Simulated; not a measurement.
# C3H10NV: results and run times by method

C3H10NV has 15 atoms, and is taken here as neutral and with spin multiplicity 1. A run at the r²SCAN-D4/def2-SVP level (137 basis functions) took 2.1 s, on 2 threads of an Intel Xeon 6975P-C (Granite Rapids).

Neighbour distances include: V–N 1.83 Å, V–C 2.07 to 2.85 Å, C–N 1.32 Å, C–C 1.50 to 1.51 Å. Single points, computed with an electronic-structure code. Each one ran with 2 threads of an Intel Xeon 6975P-C (Granite Rapids).

| Method | Basis | Energy (hartree) | HOMO–LUMO gap (eV) | Wall time | Notes |
| --- | --- | --- | --- | --- | --- |
| r²SCAN-D4 | def2-SVP (137 functions) | −1118.59650 | 1.46 | 2.1 s | no search from other starts |
| HF | STO-3G (48 functions) | −1104.80397 | – | 0.38 s |  |

No ratio is drawn from the two times, since the runs differ in settings.

The r²SCAN-D4/def2-SVP run was launched with `dft run input.yaml --threads 2 --pin off --max-ram 6090MiB --events-out events.jsonl --progress --plain --runs-dir runs`.

Each time is the wall time of a single run on a shared host, where other jobs can slow it. The program was a development build of December 2026, and later builds may differ in speed. Unless noted, its times include a search for a lower state from other starts. The results hold for the settings shown, and need not be converged.
